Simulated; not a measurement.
# How long does r²SCAN take for Ag13?

Ag13 has 13 atoms, and is taken here with a charge of +1 and with spin multiplicity 3, which need not be its ground state. A run at the r²SCAN-D4/def2-SVP level (403 basis functions) needed 3.3 min, on 6 threads of an Intel Xeon at 2.5 GHz, building on an earlier run.

Neighbour distances: Ag–Ag 2.74 to 3.11 Å. Single points, computed with an electronic-structure code. Settings: def2-SVP (403 functions); unrestricted; no search from other starts; core potential. Each one ran with 6 threads of an Intel Xeon at 2.5 GHz.
- PBE-D4: 1.8 min; energy −1910.90864 hartree
- r²SCAN-D4 (started from an earlier run): 3.3 min; energy −1911.38703 hartree

No cost ratio is given, since the runs differ in settings.

The r²SCAN-D4 run was launched with `dft run in.yaml --threads 6 --pin off --events-out ev --progress --plain --max-ram 7833MiB`.

Each time is the wall time of a single run on a shared host, where other jobs can slow it. The times of the program are those of a development build of December 2026. Results belong to these settings; their convergence is not shown here.
